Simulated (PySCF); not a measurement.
# What CAM-B3LYP and PBE0 cost for C6H8F4

C6H8F4 (SMILES FC(F)C1C(F)CCC1F) has 18 atoms, and is taken here as neutral and with spin multiplicity 1. An NMR calculation at the PBE0/pcSseg-1 level (210 basis functions) needed 61 s in PySCF, on 1 thread of an Arm Neoverse V1. Every run below took under five minutes.

Neighbour distances: C–F 1.35 to 1.38 Å, C–C 1.51 to 1.54 Å, C–H 1.10 Å. NMR calculations, computed with PySCF 2.14.0 (with in-house routines). Settings: pcSseg-1 (210 functions); density fitting. Each one ran with 1 thread of an Arm Neoverse V1.

| Method | Mean C shielding (ppm) | Mean H shielding (ppm) | HOMO–LUMO gap (eV) | Wall time | Notes |
| --- | --- | --- | --- | --- | --- |
| CAM-B3LYP | 110.9 | 27.92 | 12.67 | 55 s |  |
| PBE0 | 114.1 | 27.86 | 10.25 | 61 s | also field gradients and fields on a grid |

No cost ratio is given, since the runs differ in settings.

Each time is the wall time of a single run on a host shared with other jobs, which makes it rough. The results hold for the settings shown, and need not be converged.
